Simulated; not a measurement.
CH8SSi2 at 8 levels of theory: results, times and hardware

CH8SSi2 (SMILES [SiH3]C([SiH3])S) has 12 atoms, and is taken here as neutral and with spin multiplicity 1. A run at the CCSD(T)/def2-TZVPP level (269 basis functions) finished in 2.3 min, on 4 threads of an Arm Neoverse V1. Every run below took under five minutes.

Neighbour distances include: C–S 1.83 Å, Si–C 1.88 Å, S–H 1.34 Å, Si–H 1.48 to 1.49 Å. Single points, run with an electronic-structure code. Each run used 4 threads of an Arm Neoverse V1.

Method     Basis                       Energy (hartree)  Correlation energy (hartree)  HOMO–LUMO gap (eV)  Dipole (D)  Wall time  Notes
PBE-D4     def2-TZVPP (269 functions)  −1019.59789       –                             4.43                0.54        3.2 s      also forces
r²SCAN-D4  def2-TZVPP (269 functions)  −1020.02393       –                             4.95                0.63        6.5 s      also forces
PBE0-D4    def2-TZVPP (269 functions)  −1019.70131       –                             6.49                –           4.2 s
ωB97M-V    def2-TZVPP (269 functions)  −1020.02676       –                             10.40               0.62        16 s       also forces
ωB97X-V    def2-TZVPP (269 functions)  −1019.97116       –                             10.84               –           11 s
B2PLYP     def2-TZVPP (269 functions)  −1019.71591       –                             –                   –           7.0 s      16 frozen orbitals
MP2        def2-QZVPP (507 functions)  −1018.65461       −0.65995                      –                   –           28 s       16 frozen orbitals
CCSD(T)    def2-TZVPP (269 functions)  −1018.67332       −0.71013                      –                   –           2.3 min    16 frozen orbitals

With matching settings and hardware, r²SCAN-D4/def2-TZVPP took about 2.0 times as long as PBE-D4/def2-TZVPP, and ωB97M-V/def2-TZVPP about 4.8 times. No ratio to PBE-D4/def2-TZVPP is drawn for the other higher levels, since the runs differ in settings.

The CCSD(T)/def2-TZVPP run was launched with:
    dft run in.yaml --threads 4 --pin off --events-out ev --progress --plain --max-ram 10444MiB

Each time is the wall time of a single run on a shared host, where other jobs can slow it. The times of the program are those of a development build of December 2026. Unless noted, its times include a search for a lower state from other starts. Results belong to these settings; their convergence is not shown here.
